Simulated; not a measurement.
# What PBE and PBE0 cost for Cu4Br4

Cu4Br4 has 8 atoms, and is taken here as neutral and with spin multiplicity 3, which need not be its ground state. A run at the PBE0-D4/def2-SVP level (252 basis functions) finished in 1.8 min, on 4 threads of an Arm Neoverse V1. Every run below took under five minutes.

Neighbour distances: Cu–Br 2.29 to 2.44 Å, Cu–Cu 2.51 to 2.71 Å. Single points, run with an electronic-structure code. Settings: def2-SVP (252 functions); unrestricted; no search from other starts. Each one ran with 4 threads of an Arm Neoverse V1.

| Method | Energy (hartree) | Wall time | Notes |
| --- | --- | --- | --- |
| PBE-D4 | −16854.30666 | 26 s | started from an earlier run |
| r²SCAN-D4 | −16856.76747 | 81 s | started from an earlier run |
| PBE0-D4 | −16854.65567 | 1.8 min |  |

No ratio to PBE-D4 is drawn for r²SCAN-D4 or PBE0-D4, because of different settings or a start from an earlier run.

The PBE0-D4 run was launched with `dft run in.yaml --threads 4 --pin off --events-out ev --progress --plain --max-ram 6963MiB`.

Each time is the wall time of a single run on a host shared with other jobs, which makes it rough. The program was a development build of December 2026, and later builds may differ in speed. The results hold for the settings shown, and need not be converged.
